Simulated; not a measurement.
What BLYP and B2PLYP cost for CH8SeSi2

CH8SeSi2 has 12 atoms, and is taken here with a charge of +1 and with spin multiplicity 2. A run at the B2PLYP/x2c-TZVPPall level (275 basis functions) took 37 s, on 4 threads of an Intel Xeon Platinum 8581C (Emerald Rapids). Every run below took under a minute.

Neighbour distances include: Si–Se 2.51 Å, Si–C 1.75 to 1.91 Å, Se–H 1.51 Å, Si–H 1.29 to 1.75 Å. The geometry need not be a minimum. Single point with forces, run with an electronic-structure code. Settings: x2c-TZVPPall (275 functions); unrestricted. B2PLYP (20 frozen orbitals) took 37 s on 4 threads of an Intel Xeon Platinum 8581C (Emerald Rapids). Result: energy −3051.95920 hartree.

Another geometry was used too. Neighbour distances include: Si–Se 2.22 Å, Si–C 1.81 to 2.09 Å, Se–H 1.25 Å, Si–H 1.34 to 1.68 Å. The geometry need not be a minimum. Single point with forces, computed with an electronic-structure code. Settings: pcseg-2 (253 functions); unrestricted. BLYP-D4 took 6.0 s on 4 threads of an Intel Xeon Platinum 8581C (Emerald Rapids). Result: energy −3023.19809 hartree.

The B2PLYP/x2c-TZVPPall run was launched with:
    dft run in.yaml --threads 4 --pin off --events-out ev --progress --plain --max-ram 10444MiB

Each time is the wall time of a single run on a shared host, where other jobs can slow it. The program was a development build of December 2026, and later builds may differ in speed. Unless noted, its times include a search for a lower state from other starts. Results belong to these settings; their convergence is not shown here.
